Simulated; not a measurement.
# What HF and r²SCAN cost for CH6NSi

CH6NSi has 9 atoms, and is taken here as neutral and with spin multiplicity 2. A run at the r²SCAN-D4/def2-SVP level (76 basis functions) needed 2.1 s, on 1 thread of an Intel Xeon 6975P-C (Granite Rapids). Every run below took under ten seconds.

Neighbour distances: C–N 1.21 Å, Si–H 1.46 to 1.47 Å, C–H 1.10 Å. No bond of normal length joins CH2N and SiH4, which come within 3.04 Å. Single points, run with an electronic-structure code. Settings: unrestricted. Each run used 1 thread of an Intel Xeon 6975P-C (Granite Rapids).
- r²SCAN-D4 (def2-SVP, 76 functions; no search from other starts): 2.1 s; energy −385.60198 hartree
- HF (STO-3G, 25 functions): 0.14 s; energy −380.15110 hartree

No ratio is drawn from the two times, since the runs differ in settings. ⟨S²⟩ of the unrestricted determinant reaches 1.00, against 0.75 for a pure spin state.

The r²SCAN-D4/def2-SVP run was launched with `dft run input.yaml --threads 1 --pin off --max-ram 2610MiB --events-out events.jsonl --progress --plain --runs-dir runs`.

Each time is the wall time of a single run on a shared host, where other jobs can slow it. The times of the program are those of a development build of December 2026. Unless noted, its times include a search for a lower state from other starts. The results hold for the settings shown, and need not be converged.
